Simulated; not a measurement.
# CdSi15C15 at 4 levels of theory: results, times and hardware

The system is a supercell of composition CdSi15C15. A run at the HSE06 level (31 atoms, 1×1×1 shifted k mesh) took 15 s, on one NVIDIA H100 GPU and 2 threads of an AMD EPYC 7R13 (Zen 3), building on an earlier run. Every run below took under a minute.

Cell: 31 atoms, edges of 7.586 Å, angles of 109.5°, 10.84 Å³ per atom. Single points with forces, run with an electronic-structure code. Settings: a 1×1×1 shifted k mesh; no spin polarisation. Each run used one NVIDIA H100 GPU and 2 threads of an AMD EPYC 7R13 (Zen 3).

| Method | Basis | Gap (eV) | Largest force (eV/Å) | Wall time | Notes |
| --- | --- | --- | --- | --- | --- |
| LDA | PAW (an earlier set), 420 eV | 2.05 | 0.231 | 8.5 s |  |
| PBE | PAW (an earlier set), 550 eV | 2.06 | 0.015 | 16 s |  |
| r²SCAN | PAW (an earlier set), 500 eV | 2.26 | 0.135 | 10 s |  |
| HSE06 | PAW (an earlier set), 420 eV | – | 0.277 | 15 s | started from an earlier run; also populations and analysis of states |

No ratio to PBE is drawn for r²SCAN or HSE06, since the runs differ in settings. At one k point in this cell, the results of HSE06 may be off.

Each time is the wall time of a single run on a shared host, where other jobs can slow it. Other jobs may have used the GPU too. The program was a development build of December 2026, and later builds may differ in speed. Gaps lie between the cell's highest filled and lowest empty level on the k mesh. The 1×1×1 mesh is coarse, and a denser one would cost more. Results belong to these settings; their convergence is not shown here.
